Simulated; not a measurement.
# C2H10GeOSi at 11 levels of theory: results, times and hardware

C2H10GeOSi (SMILES CO[SiH](C)[GeH3]) has 15 atoms, and is taken here as neutral and with spin multiplicity 1. A run at the CCSD(T)/def2-TZVPP level (323 basis functions) finished in 6.4 min, on 8 threads of an Arm Neoverse V2.

Neighbour distances include: Ge–Si 2.39 Å, Si–O 1.65 Å, Si–C 1.86 Å, C–O 1.41 Å. Single points, run with an electronic-structure code. Settings: def2-TZVPP (323 functions).

| Method | Energy (hartree) | Correlation energy (hartree) | HOMO–LUMO gap (eV) | Dipole (D) | Wall time | Hardware | Notes |
| --- | --- | --- | --- | --- | --- | --- | --- |
| LDA | −2518.40340 | – | 5.41 | – | 1.1 s | 8 threads, Arm Neoverse V2 |  |
| BLYP-D4 | −2524.06528 | – | 5.60 | – | 1.7 s | 8 threads, Arm Neoverse V2 |  |
| B97M-V | −2523.58382 | – | 6.09 | – | 8.5 s | 8 threads, Arm Neoverse V2 |  |
| r²SCAN-D4 | −2523.94129 | – | 6.12 | 0.67 | 4.3 s | 8 threads, Arm Neoverse V2 | also forces |
| CAM-B3LYP-D4 | −2524.12761 | – | 9.97 | – | 3.5 s | 8 threads, Arm Neoverse V2 |  |
| HSE06-D4 | −2523.48825 | – | 6.86 | – | 3.3 s | 8 threads, Arm Neoverse V2 |  |
| PBE0-D4 | −2523.50415 | – | 7.62 | – | 3.0 s | 8 threads, Arm Neoverse V2 |  |
| B2PLYP | −2523.44093 | – | – | – | 5.5 s | 8 threads, Arm Neoverse V2 | 17 frozen orbitals |
| MP2 | −2521.81849 | −0.98050 | – | – | 7.5 s | 4 threads, Arm Neoverse V1 | 17 frozen orbitals |
| RPA@PBE | −2522.40429 | −1.64386 | – | – | 5.5 s | 8 threads, Arm Neoverse V2 | 17 frozen orbitals |
| CCSD(T) | −2521.91155 | −1.07356 | – | – | 6.4 min | 8 threads, Arm Neoverse V2 | 17 frozen orbitals |

With matching settings and hardware, B2PLYP took about 4.8 times as long as LDA, RPA@PBE about 4.8 times and CCSD(T) about 340 times. No ratio to LDA is drawn for r²SCAN-D4 or MP2, since the runs differ in hardware or settings. MP2 gives 91 % of the correlation energy of CCSD(T).

The CCSD(T) run was launched with `dft run in.yaml --threads 8 --pin off --events-out ev --progress --plain --max-ram 18278MiB`.

Each time is the wall time of a single run on a shared host, where other jobs can slow it. The program was a development build of December 2026, and later builds may differ in speed. Unless noted, its times include a search for a lower state from other starts. Results belong to these settings; their convergence is not shown here.
